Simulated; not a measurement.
# What HF and r²SCAN cost for SnSi2H3OBr

SnSi2H3OBr (SMILES Br[Si]1=[SnH][SiH2]O1) has 8 atoms, and is taken here as neutral and with spin multiplicity 1. A run at the r²SCAN-D4/def2-SVP level (123 basis functions) finished in 2.8 s, on 2 threads of an Intel Xeon Platinum 8259CL (Cascade Lake). Every run below took under ten seconds.

Neighbour distances include: Sn–Si 2.62 to 2.67 Å, Si–Br 2.22 Å, Si–O 1.58 to 1.74 Å, Sn–H 1.80 Å. Single points, computed with an electronic-structure code. Each run used 2 threads of an Intel Xeon Platinum 8259CL (Cascade Lake).
- r²SCAN-D4 (def2-SVP, 123 functions; no search from other starts; core potential): 2.8 s; energy −3443.96817 hartree, HOMO–LUMO gap 2.37 eV
- HF (STO-3G, 71 functions): 1.2 s; energy −9154.79957 hartree

No cost ratio is given, since the runs differ in settings.

The r²SCAN-D4/def2-SVP run was launched with `dft run input.yaml --threads 2 --pin off --max-ram 4350MiB --events-out events.jsonl --progress --plain --runs-dir runs`.

Times are wall-clock times, each measured once on a host shared with other jobs, which makes it rough. The program was a development build of December 2026, and later builds may differ in speed. Unless noted, its times include a search for a lower state from other starts. The results hold for the settings shown, and need not be converged.
